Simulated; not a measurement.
# The cost of calculations on GeSiN

GeSiN has 3 atoms, and is taken here as neutral and with spin multiplicity 6, which need not be its ground state. A run at the CCSDT(Q)/cc-pVTZ level (107 basis functions) finished in 62 s, on one NVIDIA H100 GPU and 2 threads of an AMD EPYC 7R13 (Zen 3). Every run below took under five minutes.

Neighbour distances: Ge–N 1.72 Å, Si–N 1.64 Å. Single points, computed with an electronic-structure code.

| Method | Basis | Energy (hartree) | Correlation energy (hartree) | Wall time | Hardware | Notes |
| --- | --- | --- | --- | --- | --- | --- |
| PBE | cc-pVTZ (107 functions) | −2420.49211 | – | 17 s | 1 × NVIDIA H100 + 2 threads, AMD EPYC 7R13 (Zen 3) | unrestricted |
| r²SCAN | cc-pVTZ (107 functions) | −2420.95574 | – | 20 s | 1 × NVIDIA H100 + 2 threads, AMD EPYC 7R13 (Zen 3) | unrestricted |
| HF | cc-pVTZ (107 functions) | −2418.60777 | – | 16 s | 1 thread, AMD EPYC 7R13 (Zen 3) | unrestricted |
| B3LYP | cc-pVTZ (107 functions) | −2421.06995 | – | 15 s | 1 × NVIDIA H100 + 2 threads, AMD EPYC 7R13 (Zen 3) | unrestricted |
| PBE0 | cc-pVTZ (107 functions) | −2420.56699 | – | 13 s | 1 × NVIDIA H100 + 2 threads, AMD EPYC 7R13 (Zen 3) | unrestricted |
| ωB97M-V | cc-pVTZ (107 functions) | −2420.84836 | – | 20 s | 1 × NVIDIA H100 + 2 threads, AMD EPYC 7R13 (Zen 3) | unrestricted |
| B2PLYP | cc-pVTZ (107 functions) | −2420.43226 | – | 18 s | 1 × NVIDIA H100 + 2 threads, AMD EPYC 7R13 (Zen 3) | 20 frozen orbitals; unrestricted |
| MP2 | cc-pVDZ (59 functions) | −2418.70860 | −0.21985 | 17 s | 1 thread, Arm Neoverse V1 | 20 frozen orbitals; restricted open-shell |
| RPA@PBE | cc-pVTZ (107 functions) | −2419.08898 | −0.56412 | 19 s | 1 × NVIDIA H100 + 2 threads, AMD EPYC 7R13 (Zen 3) | 20 frozen orbitals; unrestricted |
| CCSD(T) | cc-pVTZ (107 functions) | −2418.92211 | −0.31434 | 72 s | 1 × NVIDIA H100 + 2 threads, AMD EPYC 7R13 (Zen 3) | 20 frozen orbitals; unrestricted |
| CCSDT(Q) | cc-pVTZ (107 functions) | −2418.93403 | −0.32625 | 62 s | 1 × NVIDIA H100 + 2 threads, AMD EPYC 7R13 (Zen 3) | 20 frozen orbitals; unrestricted |

No ratio to PBE/cc-pVTZ is drawn for the higher levels, because of different hardware or settings or searches for a lower state. CCSDT(Q)/cc-pVTZ lies 11.92 millihartree below CCSD(T)/cc-pVTZ. The T1 diagnostic reaches 0.072, so coupled cluster is less dependable here than usual.

The CCSDT(Q)/cc-pVTZ run was launched with `dft run in.yaml --threads 2 --pin off --events-out ev --progress --plain --max-ram 24576MiB --backend cuda --devices 0, --max-vram 18GiB`.

Each time is the wall time of a single run on a host shared with other jobs, which makes it rough. Other jobs may have used the GPU too. The times of the program are those of a development build of December 2026. Unless noted, its times include a search for a lower state from other starts. Results belong to these settings; their convergence is not shown here.
